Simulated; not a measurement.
# Timings for C3H8GeO: LDA, CCSD(T) and more

C3H8GeO (SMILES C[CH2][Ge][O]C) has 13 atoms, and is taken here as neutral and with spin multiplicity 1. A run at the CCSD(T)/def2-TZVPP level (284 basis functions) needed 13 s, on one NVIDIA H100 GPU and 2 threads of an AMD EPYC 7R13 (Zen 3).

Neighbour distances include: Ge–O 1.79 Å, Ge–C 1.99 Å, C–O 1.41 Å, C–C 1.52 Å. Single points, computed with an electronic-structure code. Each run used one NVIDIA H100 GPU and 2 threads of an AMD EPYC 7R13 (Zen 3).

| Method | Basis | Energy (hartree) | Correlation energy (hartree) | HOMO–LUMO gap (eV) | Dipole (D) | Wall time | Notes |
| --- | --- | --- | --- | --- | --- | --- | --- |
| LDA | def2-TZVPP (284 functions) | −2266.60445 | – | 2.54 | – | 7.0 s |  |
| revPBE-D4 | def2-TZVPP (284 functions) | −2271.24417 | – | 2.64 | – | 9.0 s |  |
| B97M-V | def2-TZVPP (284 functions) | −2271.02337 | – | 3.00 | – | 10 s |  |
| r²SCAN-D4 | def2-TZVPP (284 functions) | −2271.31293 | – | 2.91 | 0.26 | 8.5 s | also forces |
| HSE06-D4 | def2-TZVPP (284 functions) | −2270.93905 | – | 3.71 | – | 8.5 s |  |
| PBE0-D4 | def2-TZVPP (284 functions) | −2270.94996 | – | 4.48 | – | 7.5 s |  |
| r²SCAN0-D4 | def2-TZVPP (284 functions) | −2271.27046 | – | 4.67 | – | 9.5 s |  |
| B2PLYP | def2-TZVPP (284 functions) | −2270.90384 | – | – | – | 9.5 s | 13 frozen orbitals |
| MP2 | def2-QZVPP (557 functions) | −2269.93198 | −1.31977 | – | – | 13 s | 13 frozen orbitals |
| RPA@PBE | def2-TZVPP (284 functions) | −2270.11585 | −1.62643 | – | – | 8.0 s | 13 frozen orbitals |
| CCSD(T) | def2-TZVPP (284 functions) | −2269.64336 | −1.08253 | – | – | 13 s | 13 frozen orbitals |

No ratio to LDA/def2-TZVPP is drawn for the higher levels, because of different settings or a GPU on a shared host.

The CCSD(T)/def2-TZVPP run was launched with `dft run in.yaml --threads 2 --pin off --events-out ev --progress --plain --max-ram 32768MiB --backend cuda --devices 0, --max-vram 18GiB`.

Each time is the wall time of a single run on a host shared with other jobs, which makes it rough. Other jobs may have used the GPU too. The program was a development build of December 2026, and later builds may differ in speed. Unless noted, its times include a search for a lower state from other starts. The results hold for the settings shown, and need not be converged.
